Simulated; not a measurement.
# The cost of calculations on C2H3FSi

C2H3FSi (SMILES FC#C[SiH3]) has 7 atoms, and is taken here as neutral and with spin multiplicity 1. A run at the CCSD(T)/def2-TZVPP level (177 basis functions) took 36 s, on 2 threads of an Arm Neoverse V1. Every run below took under a minute.

Neighbour distances: Si–C 1.82 Å, C–F 1.27 Å, C–C 1.20 Å, Si–H 1.48 Å. Single points, computed with an electronic-structure code. Each one ran with 2 threads of an Arm Neoverse V1.

| Method | Basis | Energy (hartree) | Correlation energy (hartree) | HOMO–LUMO gap (eV) | Dipole (D) | Wall time | Notes |
| --- | --- | --- | --- | --- | --- | --- | --- |
| LDA | def2-TZVPP (177 functions) | −464.81475 | – | 6.20 | – | 0.95 s |  |
| revPBE-D4 | def2-TZVPP (177 functions) | −467.23763 | – | 6.29 | – | 1.6 s |  |
| B97M-V | def2-TZVPP (177 functions) | −467.22967 | – | 6.82 | – | 7.5 s |  |
| r²SCAN-D4 | def2-TZVPP (177 functions) | −467.22229 | – | 6.81 | 0.17 | 4.0 s | also forces |
| CAM-B3LYP-D4 | def2-TZVPP (177 functions) | −467.28240 | – | 10.97 | – | 2.4 s |  |
| HSE06-D4 | def2-TZVPP (177 functions) | −467.01006 | – | 7.71 | – | 2.4 s |  |
| PBE0-D4 | def2-TZVPP (177 functions) | −467.02526 | – | 8.49 | – | 2.0 s |  |
| PBE-QIDH | def2-TZVPP (177 functions) | −466.91005 | – | – | – | 3.8 s | 8 frozen orbitals |
| MP2 | def2-QZVPP (331 functions) | −466.58525 | −0.71946 | – | – | 11 s | 8 frozen orbitals |
| RPA@PBE | def2-TZVPP (177 functions) | −466.88329 | −1.08447 | – | – | 3.3 s | 8 frozen orbitals |
| CCSD(T) | def2-TZVPP (177 functions) | −466.57050 | −0.72122 | – | – | 36 s | 8 frozen orbitals |

On like hardware and at like settings, PBE-QIDH/def2-TZVPP took about 2.5 times as long as revPBE-D4/def2-TZVPP, RPA@PBE/def2-TZVPP about 2.1 times and CCSD(T)/def2-TZVPP about 23 times. No ratio to revPBE-D4/def2-TZVPP is drawn for r²SCAN-D4/def2-TZVPP or MP2/def2-QZVPP, since the runs differ in settings.

The CCSD(T)/def2-TZVPP run was launched with `dft run in.yaml --threads 2 --pin off --events-out ev --progress --plain --max-ram 4352MiB`.

Times are wall-clock times, each measured once on a shared host, where other jobs can slow it. The program was a development build of December 2026, and later builds may differ in speed. Unless noted, its times include a search for a lower state from other starts. The results hold for the settings shown, and need not be converged.
